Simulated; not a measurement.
# How long does CCSD(T) take for CHF2Si?

CHF2Si has 5 atoms, and is taken here as neutral and with spin multiplicity 2. A run at the CCSD(T)/def2-SVP level (65 basis functions) needed 11 s, on 1 thread of an Arm Neoverse V2. Every run below took under a minute.

Neighbour distances: Si–F 1.61 Å, Si–C 1.89 Å, Si–H 1.48 Å. Single points, run with an electronic-structure code. Settings: def2-SVP (65 functions); unrestricted. Hardware for each run: 1 thread of an Arm Neoverse V2.

| Method | Energy (hartree) | Correlation energy (hartree) | Wall time | Notes |
| --- | --- | --- | --- | --- |
| BLYP | −527.47371 | – | 14 s |  |
| PBE | −527.11009 | – | 13 s |  |
| r²SCAN | −527.37606 | – | 25 s |  |
| HF | −525.93037 | – | 6.0 s |  |
| CAM-B3LYP | −527.44449 | – | 11 s |  |
| PBE0-D4 | −527.14644 | – | 10 s |  |
| ωB97M-V | −527.41841 | – | 32 s |  |
| B2PLYP | −527.19312 | – | 14 s | 8 frozen orbitals |
| MP2 | −526.44686 | −0.51649 | 5.7 s | 8 frozen orbitals |
| RPA@PBE | −526.71839 | −0.83321 | 20 s | 8 frozen orbitals |
| CCSD(T) | −526.49492 | −0.56455 | 11 s | 8 frozen orbitals |

No ratio to PBE is drawn for the higher levels, because of different settings or searches for a lower state. ⟨S²⟩ of the unrestricted determinant reaches 1.47, against 0.75 for a pure spin state. MP2 gives 91 % of the correlation energy of CCSD(T).

The CCSD(T) run was launched with `dft run molecule.yaml --threads 1 --pin off --max-ram 3480MiB --events-out events.jsonl --progress --plain --runs-dir runs`.

Times are wall-clock times, each measured once on a host shared with other jobs, which makes it rough. The times of the program are those of a development build of December 2026. Unless noted, its times include a search for a lower state from other starts. The results hold for the settings shown, and need not be converged.
